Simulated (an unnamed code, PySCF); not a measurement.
# C3H10BP: results and run times by method

C3H10BP (SMILES CCCBP) has 15 atoms, and is taken here as neutral and with spin multiplicity 1. A run at the CCSD(T)/def2-SVP level (124 basis functions) finished in 19 s in the unnamed code, on 2 threads of an Intel Xeon at 2.7 GHz.

Neighbour distances include: B–P 1.89 Å, C–C 1.53 Å, B–C 1.57 Å, P–H 1.42 Å. Single points, computed with the unnamed code. Each one ran with 2 threads of an Intel Xeon at 2.7 GHz.

| Method | Basis | Energy (hartree) | Correlation energy (hartree) | Wall time | Notes |
| --- | --- | --- | --- | --- | --- |
| MP2 | def2-TZVPP (306 functions) | −485.69135 | −0.78982 | 13 s | 9 frozen orbitals |
| CCSD(T) | def2-SVP (124 functions) | −485.37184 | −0.74125 | 19 s | 9 frozen orbitals |

No cost ratio is given, since the runs differ in settings.

Another geometry was used too. Neighbour distances include: B–P 1.87 Å, C–C 1.52 to 1.53 Å, B–C 1.58 Å, P–H 1.38 Å. TDDFT calculation with polarisability, run with PySCF 2.14.0 (with in-house routines). Settings: def2-SVPD (184 functions); density fitting; PBE0 (6 singlets and 2 triplets). Result: lowest singlet excitation 4.87 eV, HOMO–LUMO gap 5.99 eV.

Neighbour distances include: B–P 1.87 Å, C–C 1.52 to 1.53 Å, B–C 1.58 Å, P–H 1.38 Å. Single point, computed with the unnamed code. Settings: def2-SVP (124 functions); no search from other starts. r²SCAN-D4 took 2.0 s on 2 threads of an Intel Xeon at 2.7 GHz. Result: energy −486.19138 hartree.

The CCSD(T)/def2-SVP run was launched with `dft run input.yaml --threads 2 --pin off --max-ram 4350MiB --events-out events.jsonl --progress --plain --runs-dir runs`.

Each time is the wall time of a single run on a shared host, where other jobs can slow it. The unnamed code was a development build of December 2026, and later builds may differ in speed. Unless noted, its times include a search for a lower state from other starts. The results hold for the settings shown, and need not be converged.
